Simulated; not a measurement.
# What BLYP and CCSD(T) cost for AlBNH4SF

AlBNH4SF has 9 atoms, and is taken here as neutral and with spin multiplicity 1. A run at the CCSD(T)/def2-TZVPP level (233 basis functions) needed 83 s, on 4 threads of an Intel Xeon Platinum 8488C (Sapphire Rapids).

Neighbour distances include: Al–S 2.17 Å, Al–F 1.65 Å, Al–N 1.80 Å, Al–B 2.31 Å. Single points, run with an electronic-structure code. Each one ran with 4 threads of an Intel Xeon Platinum 8488C (Sapphire Rapids).

| Method | Basis | Energy (hartree) | Correlation energy (hartree) | HOMO–LUMO gap (eV) | Dipole (D) | Wall time | Notes |
| --- | --- | --- | --- | --- | --- | --- | --- |
| BLYP-D4 | def2-TZVPP (233 functions) | −822.73550 | – | 4.79 | – | 2.4 s |  |
| revPBE-D4 | def2-TZVPP (233 functions) | −822.58736 | – | 4.87 | – | 2.4 s |  |
| B97M-V | def2-TZVPP (233 functions) | −822.56768 | – | 5.43 | – | 7.0 s |  |
| r²SCAN-D4 | def2-TZVPP (233 functions) | −822.62270 | – | 5.42 | 3.18 | 4.7 s | also forces |
| HSE06-D4 | def2-TZVPP (233 functions) | −822.29288 | – | 6.22 | – | 3.9 s |  |
| PBE0-D4 | def2-TZVPP (233 functions) | −822.31547 | – | 7.00 | – | 3.9 s |  |
| ωB97X-V | def2-TZVPP (233 functions) | −822.60310 | – | 11.50 | – | 8.0 s |  |
| B2PLYP | def2-TZVPP (233 functions) | −822.39951 | – | – | – | 6.5 s | 13 frozen orbitals |
| MP2 | def2-QZVPP (431 functions) | −821.55648 | −0.88382 | – | – | 22 s | 13 frozen orbitals |
| RPA@PBE | def2-TZVPP (233 functions) | −821.91227 | −1.32609 | – | – | 5.0 s | 13 frozen orbitals |
| CCSD(T) | def2-TZVPP (233 functions) | −821.53077 | −0.88579 | – | – | 83 s | 13 frozen orbitals |

On like hardware and at like settings, B2PLYP/def2-TZVPP took about 2.7 times as long as BLYP-D4/def2-TZVPP, RPA@PBE/def2-TZVPP about 2.1 times and CCSD(T)/def2-TZVPP about 34 times. No ratio to BLYP-D4/def2-TZVPP is drawn for r²SCAN-D4/def2-TZVPP or MP2/def2-QZVPP, since the runs differ in settings.

Each time is the wall time of a single run on a shared host, where other jobs can slow it. The program was a development build of December 2026, and later builds may differ in speed. Unless noted, its times include a search for a lower state from other starts. Results belong to these settings; their convergence is not shown here.
